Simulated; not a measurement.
How long does r²SCAN take for LiCrS2?

The system is a crystal of composition LiCrS2. A relaxation of cell and atoms at the r²SCAN level (4 atoms, 9×9×6 k mesh) needed 2.0 min, on 1 thread of an Intel Xeon Platinum 8559C (Emerald Rapids). Every run below took under five minutes.

Starting cell: 4 atoms, space group P-3m1, edges of 3.456, 3.456 and 6.020 Å, angles of 90°, 90° and 120°, 15.57 Å³ per atom. Relaxations of cell and atoms, run with an electronic-structure code. Further output: populations. Settings: a 9×9×6 k mesh; spin-polarised.

Method  Basis        Relaxed volume (Å³/atom)  Gap (eV)  Net moment (μB)  Wall time  Hardware                                              Notes
PBE     PAW, 420 eV  15.88                     0.79      3.00             55 s       1 thread, Arm Neoverse V1
r²SCAN  PAW, 500 eV  15.85                     1.68      3.00             2.0 min    1 thread, Intel Xeon Platinum 8559C (Emerald Rapids)  also fields on a grid

No cost ratio is given, since the runs differ in hardware and settings.

The r²SCAN run was launched with:
    dft run input.yaml --threads 1 --pin off --max-ram 2560MiB --backend cpu --events-out ev --progress --plain --runs-dir out

Each time is the wall time of a single run on a shared host, where other jobs can slow it. The times of the program are those of a development build of December 2026. With spin, its times can include a search for a lower state. Gaps are read on the k mesh, which can miss the band edges. Some runs may not have reached the lowest state. Results belong to these settings; their convergence is not shown here.
